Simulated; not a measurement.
# Timings for Mo18CS36: PBE, HSE06 and more

The system is a supercell of composition Mo18CS36 with a charge of −1 per cell. A run at the HSE06 level (55 atoms, 1×1×1 shifted k mesh) needed 64 s, on one NVIDIA H100 GPU and 2 threads of an AMD EPYC 7R13 (Zen 3), building on an earlier run.

Cell: 55 atoms, edges of 9.367, 9.367 and 12.083 Å, angles of 90°, 90° and 120°, 16.69 Å³ per atom. Single points with forces, computed with an electronic-structure code. Settings: a 1×1×1 shifted k mesh; spin-polarised; total moment held. Each one ran with one NVIDIA H100 GPU and 2 threads of an AMD EPYC 7R13 (Zen 3).

| Method | Basis | Gap (eV) | Largest force (eV/Å) | Net moment (μB) | Wall time | Notes |
| --- | --- | --- | --- | --- | --- | --- |
| PBE | PAW (an earlier set), 550 eV | 0.11 | 0.022 | 1.00 | 3.0 s |  |
| r²SCAN | PAW (an earlier set), 500 eV | 0.19 | 0.257 | 1.00 | 13 s |  |
| HSE06 | PAW (an earlier set), 420 eV | – | 0.582 | – | 64 s | started from an earlier run; also populations, field gradients and analysis of states |

No ratio to PBE is drawn for r²SCAN or HSE06, since the runs differ in settings. At one k point in this cell, the results of HSE06 may be off.

Each time is the wall time of a single run on a host shared with other jobs, which makes it rough. Other jobs may have used the GPU too. The program was a development build of December 2026, and later builds may differ in speed. With spin, its times can include a search for a lower state. Gaps lie between the cell's highest filled and lowest empty level on the k mesh. The 1×1×1 mesh is coarse, and a denser one would cost more. The results hold for the settings shown, and need not be converged.
